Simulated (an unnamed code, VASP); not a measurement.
# K8Ta5Nb3O24: results and run times by method

The system is a periodic cell of composition K8Ta5Nb3O24. A run at the r²SCAN level (40 atoms, 1×1×1 shifted k mesh) took 58 min in VASP, with 1 MPI rank on an Intel Xeon Platinum 8259CL (Cascade Lake).

Cell: 40 atoms, space group Cm, edges of 7.982 Å, angles of 90°, 12.72 Å³ per atom. Single points with forces and stress, computed with VASP 6.6.1. Settings: plane waves to 520 eV with PAW (K_sv, Nb_sv, O, Ta_pv); a 1×1×1 shifted k mesh; no spin polarisation; symmetry off. Each one ran with 1 MPI rank on an Intel Xeon Platinum 8259CL (Cascade Lake).

| Method | Gap (eV) | Pressure (GPa) | Largest force (eV/Å) | Wall time |
| --- | --- | --- | --- | --- |
| PBEsol | 2.83 | 0.5 | 0.232 | 23 min |
| r²SCAN | 3.27 | 1.7 | 0.157 | 58 min |

No cost ratio is given, since the runs differ in settings. The gap is 0.44 eV wider with r²SCAN than with PBEsol. The time of r²SCAN includes a first step with PBE, which took 18 min.

The cell is the same as above. Single point with forces, populations and analysis of states, computed with the unnamed code. Settings: plane waves to 500 eV with PAW; a 1×1×1 shifted k mesh; no spin polarisation; symmetry off. r²SCAN result: gap 3.40 eV, largest force 0.106 eV/Å.

Each step of the r²SCAN (VASP) run was launched with `mpirun -np 1 vasp_std > vasp.out`.

Each time is the wall time of a single run on a shared host, where other jobs can slow it. The unnamed code was a development build of December 2026. Gaps are read on the k mesh, which can miss the band edges. The 1×1×1 mesh is coarse, and a denser one would cost more. Results belong to these settings; their convergence is not shown here.
